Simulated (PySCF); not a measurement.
# How long does PBE0 take for C4H9AsBN?

C4H9AsBN has 16 atoms, and is taken here as neutral and with spin multiplicity 1. An NMR calculation at the PBE0/pcSseg-1 level (188 basis functions) needed 33 s in PySCF, on 1 thread of an Intel Xeon 6975P-C (Granite Rapids). Every run below took under a minute.

Neighbour distances include: C–N 1.38 Å, B–N 1.41 Å, C–C 1.36 to 1.43 Å, As–H 1.49 to 1.50 Å. No bond of normal length joins AsH3 and C4H6BN, which come within 3.31 Å. NMR calculations, computed with PySCF 2.14.0 (with in-house routines). Settings: density fitting. Each run used 1 thread of an Intel Xeon 6975P-C (Granite Rapids).

| Method | Basis | Mean C shielding (ppm) | Mean H shielding (ppm) | HOMO–LUMO gap (eV) | Wall time | Notes |
| --- | --- | --- | --- | --- | --- | --- |
| PBE | 6-31G (99 functions) | 79.0 | 27.94 | 3.44 | 14 s |  |
| PBE0 | pcSseg-1 (188 functions) | 56.5 | 26.90 | 5.31 | 33 s | also field gradients and fields on a grid |

No cost ratio is given, since the runs differ in settings.

Times are wall-clock times, each measured once on a host shared with other jobs, which makes it rough. The results hold for the settings shown, and need not be converged.
